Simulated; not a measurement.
# Timings for TiMo14: LDA, r²SCAN and more

The system is a supercell of composition TiMo14. A run at the r²SCAN level (15 atoms, 3×3×3 k mesh) finished in 12 s, on 4 threads of an Intel Xeon 6975P-C (Granite Rapids). Every run below took under a minute.

Cell: 15 atoms, edges of 6.323 Å, angles of 90°, 16.85 Å³ per atom. Single points with forces, run with an electronic-structure code. Settings: a 3×3×3 k mesh; no spin polarisation. Hardware for each run: 4 threads of an Intel Xeon 6975P-C (Granite Rapids).

| Method | Basis | Gap (eV) | Largest force (eV/Å) | Wall time |
| --- | --- | --- | --- | --- |
| LDA | PAW, 420 eV | none | 0.166 | 5.2 s |
| PBEsol | PAW, 420 eV | none | 0.114 | 5.3 s |
| r²SCAN | PAW, 500 eV | none | 0.106 | 12 s |

No ratio to LDA is drawn for r²SCAN, since the runs differ in settings.

The r²SCAN run was launched with `dft run input.yaml --threads 4 --pin off --max-ram 9420MiB --backend cpu --events-out ev --progress --plain --runs-dir out`.

Times are wall-clock times, each measured once on a host shared with other jobs, which makes it rough. The times of the program are those of a development build of December 2026. The results hold for the settings shown, and need not be converged.
